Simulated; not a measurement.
# C3H2FSn at 2 levels of theory: results, times and hardware

C3H2FSn (SMILES [F][Sn]1[C]2=C[CH]21) has 7 atoms, and is taken here as neutral and with spin multiplicity 2. A run at the r²SCAN-D4/def2-SVP level (92 basis functions) finished in 2.1 s, on 2 threads of an Intel Xeon 6975P-C (Granite Rapids). Every run below took under ten seconds.

Neighbour distances: Sn–F 2.07 Å, Sn–C 2.28 to 2.54 Å, C–C 1.35 to 1.60 Å, C–H 1.07 to 1.08 Å. Single points, run with an electronic-structure code. Settings: unrestricted. Hardware for each run: 2 threads of an Intel Xeon 6975P-C (Granite Rapids).

| Method | Basis | Energy (hartree) | Wall time | Notes |
| --- | --- | --- | --- | --- |
| r²SCAN-D4 | def2-SVP (92 functions) | −429.33476 | 2.1 s | no search from other starts; core potential |
| HF | STO-3G (49 functions) | −6174.47669 | 1.6 s |  |

No ratio is drawn from the two times, since the runs differ in settings. ⟨S²⟩ of the unrestricted determinant reaches 1.02, against 0.75 for a pure spin state.

The r²SCAN-D4/def2-SVP run was launched with `dft run input.yaml --threads 2 --pin off --max-ram 4350MiB --events-out events.jsonl --progress --plain --runs-dir runs`.

Times are wall-clock times, each measured once on a shared host, where other jobs can slow it. The times of the program are those of a development build of December 2026. Unless noted, its times include a search for a lower state from other starts. Results belong to these settings; their convergence is not shown here.
